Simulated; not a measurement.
# Timings for Si3NH4F: r²SCAN and PBE0

Si3NH4F (SMILES F[SiH]([SiH3])[N+]#[Si-]) has 9 atoms, and is taken here as neutral and with spin multiplicity 3, which need not be its ground state. A run at the PBE0/def2-TZVPD level (242 basis functions) needed 30 s, on 2 threads of an Intel Xeon 6975P-C (Granite Rapids). Every run below took under a minute.

Neighbour distances: Si–Si 2.35 Å, Si–F 1.64 Å, Si–N 1.58 to 1.72 Å, Si–H 1.49 Å. Single point, run with an electronic-structure code. Settings: def2-TZVPD (242 functions); unrestricted. PBE0 took 30 s on 2 threads of an Intel Xeon 6975P-C (Granite Rapids). Result: energy −1024.98408 hartree.

Another geometry was used too. Neighbour distances: Si–Si 2.34 Å, Si–F 1.63 Å, Si–N 1.58 to 1.72 Å, Si–H 1.49 to 1.50 Å. Single point, computed with an electronic-structure code. Settings: def2-SVP (102 functions); unrestricted; no search from other starts. r²SCAN-D4 took 3.9 s on 2 threads of an Intel Xeon 6975P-C (Granite Rapids). Result: energy −1024.85763 hartree.

The PBE0/def2-TZVPD run was launched with `dft run input.yaml --threads 2 --pin off --max-ram 4350MiB --events-out events.jsonl --progress --plain --runs-dir runs`.

Each time is the wall time of a single run on a host shared with other jobs, which makes it rough. The program was a development build of December 2026, and later builds may differ in speed. Unless noted, its times include a search for a lower state from other starts. The results hold for the settings shown, and need not be converged.
